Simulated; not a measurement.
# Timings for CHBO2: r²SCAN, CCSD(T) and more

CHBO2 (SMILES O=BC=O) has 5 atoms, and is taken here as neutral and with spin multiplicity 1. A run at the CCSD(T)/def2-TZVPP level (138 basis functions) finished in 27 s, on 1 thread of an Arm Neoverse V2.

Neighbour distances: C–O 1.21 Å, B–O 1.21 Å, B–C 1.58 Å, C–H 1.12 Å. Single points, run with an electronic-structure code. Each one ran with 1 thread of an Arm Neoverse V2.

| Method | Basis | Energy (hartree) | Correlation energy (hartree) | HOMO–LUMO gap (eV) | Dipole (D) | Wall time | Notes |
| --- | --- | --- | --- | --- | --- | --- | --- |
| PBE0 | def2-TZVPD (163 functions) | −213.86241 | – | 5.51 | 2.60 | 4.5 s | also forces |
| CCSD(T) | def2-TZVPP (138 functions) | −213.70278 | −0.73800 | – | – | 27 s | 4 frozen orbitals |

No ratio is drawn from the two times, since the runs differ in settings.

Another geometry was used too. Neighbour distances: C–O 1.20 Å, B–O 1.19 Å, B–C 1.58 Å, C–H 1.11 Å. Single point, computed with an electronic-structure code. Settings: def2-SVP (61 functions); no search from other starts. r²SCAN-D4 took 1.1 s on 1 thread of an Arm Neoverse V2. Result: energy −213.73951 hartree.

The CCSD(T)/def2-TZVPP run was launched with `dft run input.yaml --threads 1 --pin off --max-ram 2610MiB --events-out events.jsonl --progress --plain --runs-dir runs`.

Times are wall-clock times, each measured once on a host shared with other jobs, which makes it rough. The times of the program are those of a development build of December 2026. Unless noted, its times include a search for a lower state from other starts. The results hold for the settings shown, and need not be converged.
